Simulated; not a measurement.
AlGeSiH7 at 2 levels of theory: results, times and hardware

AlGeSiH7 has 10 atoms, and is taken here as neutral and with spin multiplicity 1. A run at the r²SCAN-D4/def2-SVP level (103 basis functions) needed 2.0 s, on 2 threads of an Intel Xeon Platinum 8259CL (Cascade Lake). Every run below took under ten seconds.

Neighbour distances include: Al–Ge 2.55 Å, Al–Si 2.46 Å, Ge–H 1.63 to 1.83 Å, Si–H 1.49 Å. Single points, run with an electronic-structure code. Hardware for each run: 2 threads of an Intel Xeon Platinum 8259CL (Cascade Lake).

Method     Basis                     Energy (hartree)  HOMO–LUMO gap (eV)  Wall time  Notes
r²SCAN-D4  def2-SVP (103 functions)  −2612.51861       2.37                2.0 s      no search from other starts
HF         STO-3G (43 functions)     −2580.22254       –                   0.32 s

No cost ratio is given, since the runs differ in settings.

The r²SCAN-D4/def2-SVP run was launched with:
    dft run input.yaml --threads 2 --pin off --max-ram 4350MiB --events-out events.jsonl --progress --plain --runs-dir runs

Each time is the wall time of a single run on a shared host, where other jobs can slow it. The times of the program are those of a development build of December 2026. Unless noted, its times include a search for a lower state from other starts. Results belong to these settings; their convergence is not shown here.
